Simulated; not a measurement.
# How long does PBE0 take for CH6O3STi?

CH6O3STi has 12 atoms, and is taken here as neutral and with spin multiplicity 3, which need not be its ground state. A run at the PBE0/def2-SVPD level (198 basis functions) took 37 s, on 2 threads of an Intel Xeon 6975P-C (Granite Rapids). Every run below took under a minute.

Neighbour distances include: Ti–S 2.30 Å, Ti–O 1.77 to 1.78 Å, C–S 1.83 Å, O–H 0.96 Å. Single point, run with an electronic-structure code. Settings: def2-SVPD (198 functions); unrestricted. PBE0 took 37 s on 2 threads of an Intel Xeon 6975P-C (Granite Rapids). Result: energy −1514.09395 hartree.

Another geometry was used too. Neighbour distances include: Ti–S 2.30 Å, Ti–O 1.78 to 1.79 Å, C–S 1.84 Å, O–H 0.96 to 0.97 Å. Single point, run with an electronic-structure code. Settings: def2-SVP (135 functions); unrestricted; no search from other starts. r²SCAN-D4 took 6.0 s on 2 threads of an Intel Xeon 6975P-C (Granite Rapids). Result: energy −1514.50551 hartree.

The PBE0/def2-SVPD run was launched with `dft run input.yaml --threads 2 --pin off --max-ram 6090MiB --events-out events.jsonl --progress --plain --runs-dir runs`.

Times are wall-clock times, each measured once on a host shared with other jobs, which makes it rough. The times of the program are those of a development build of December 2026. Unless noted, its times include a search for a lower state from other starts. The results hold for the settings shown, and need not be converged.
